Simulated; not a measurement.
# CHFSiSn: results and run times by method

CHFSiSn (SMILES [F][Sn][C]#[SiH]) has 5 atoms, and is taken here as neutral and with spin multiplicity 3, which need not be its ground state. A run at the r²SCAN-D4/def2-SVP level (77 basis functions) finished in 6.3 s, on 1 thread of an Arm Neoverse V1. Every run below took under ten seconds.

Neighbour distances: Sn–F 2.11 Å, Sn–C 2.22 Å, Si–C 1.79 Å, Si–H 1.48 Å. Single points, run with an electronic-structure code. Settings: unrestricted. Each one ran with 1 thread of an Arm Neoverse V1.
- r²SCAN-D4 (def2-SVP, 77 functions; no search from other starts; core potential): 6.3 s; energy −641.97914 hartree
- HF (STO-3G, 47 functions): 7.5 s; energy −6384.70058 hartree

No cost ratio is given, since the runs differ in settings. ⟨S²⟩ of the unrestricted determinant reaches 2.61, against 2.00 for a pure spin state.

The r²SCAN-D4/def2-SVP run was launched with `dft run input.yaml --threads 1 --pin off --max-ram 2610MiB --events-out events.jsonl --progress --plain --runs-dir runs`.

Each time is the wall time of a single run on a host shared with other jobs, which makes it rough. The times of the program are those of a development build of December 2026. Unless noted, its times include a search for a lower state from other starts. The results hold for the settings shown, and need not be converged.
